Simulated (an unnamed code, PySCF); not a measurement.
# Timings for C5H5O2P: CCSD(T) and more

C5H5O2P (SMILES Cc1coc(C=O)p1) has 13 atoms, and is taken here as neutral and with spin multiplicity 1. A run at the CCSD(T)/def2-SVP level (141 basis functions) took 31 s in the unnamed code, on 4 threads of an Arm Neoverse V1.

Neighbour distances: C–P 1.74 to 1.78 Å, C–O 1.21 to 1.35 Å, C–C 1.36 to 1.49 Å, C–H 1.08 to 1.11 Å. NMR calculations, run with PySCF 2.14.0 (with in-house routines). Settings: density fitting.

| Method | Basis | Mean C shielding (ppm) | Mean H shielding (ppm) | HOMO–LUMO gap (eV) | Hardware | Notes |
| --- | --- | --- | --- | --- | --- | --- |
| B97-D | STO-3G (49 functions) | 125.8 | 28.44 | 2.54 | 1 thread, Intel Xeon at 2.7 GHz |  |
| PBE0 | pcSseg-1 (168 functions) | 44.6 | 26.54 | 4.83 | 1 thread, Arm Neoverse V2 | also field gradients and a triplet excitation |

Another geometry was used too. Neighbour distances: C–P 1.73 to 1.79 Å, C–O 1.21 to 1.36 Å, C–C 1.37 to 1.50 Å, C–H 1.09 to 1.12 Å. Single points, computed with the unnamed code. Hardware for each run: 4 threads of an Arm Neoverse V1.

| Method | Basis | Energy (hartree) | Correlation energy (hartree) | Wall time | Notes |
| --- | --- | --- | --- | --- | --- |
| MP2 | def2-TZVPP (329 functions) | −684.21768 | −1.40680 | 12 s | 12 frozen orbitals |
| CCSD(T) | def2-SVP (141 functions) | −683.52658 | −1.22775 | 31 s | 12 frozen orbitals |

No cost ratio is given, since the runs differ in settings.

Another geometry was used too. Neighbour distances: C–P 1.74 to 1.77 Å, C–O 1.21 to 1.35 Å, C–C 1.36 to 1.49 Å, C–H 1.08 to 1.11 Å. Single point, run with the unnamed code. Settings: def2-SVP (141 functions); no search from other starts. r²SCAN-D4 took 1.9 s on 4 threads of an Arm Neoverse V1. Result: energy −684.73856 hartree.

The CCSD(T)/def2-SVP run was launched with `dft run input.yaml --threads 4 --pin off --max-ram 7830MiB --events-out events.jsonl --progress --plain --runs-dir runs`.

Each time is the wall time of a single run on a shared host, where other jobs can slow it. The unnamed code was a development build of December 2026, and later builds may differ in speed. Unless noted, its times include a search for a lower state from other starts. The results hold for the settings shown, and need not be converged.
